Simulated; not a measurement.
# TaPbO3 at 2 levels of theory: results, times and hardware

The system is a crystal of composition TaPbO3. A run at the r²SCAN level (5 atoms, 10×8×4 k mesh) finished in 68 s, on 1 thread of an AMD EPYC (Zen 3).

Cell: 5 atoms, space group Pmmm, edges of 3.121, 3.879 and 7.479 Å, angles of 90°, 18.11 Å³ per atom. Single points with forces and stress, run with an electronic-structure code. Settings: a 10×8×4 k mesh; no spin polarisation. Hardware for each run: 1 thread of an AMD EPYC (Zen 3).

| Method | Basis | Gap (eV) | Pressure (GPa) | Largest force (eV/Å) | Wall time | Notes |
| --- | --- | --- | --- | --- | --- | --- |
| PBE | PAW, 420 eV | none | 0.0 | 0.003 | 3.4 min | also bands on a path, DOS, Bader charges and populations |
| r²SCAN | PAW, 500 eV | none | −3.6 | 0.255 | 68 s |  |

No cost ratio is given, since the runs differ in settings.

The r²SCAN run was launched with `dft run input.yaml --threads 1 --pin off --max-ram 2560MiB --backend cpu --events-out ev --progress --plain --runs-dir out`.

Times are wall-clock times, each measured once on a host shared with other jobs, which makes it rough. The times of the program are those of a development build of December 2026. The results hold for the settings shown, and need not be converged.
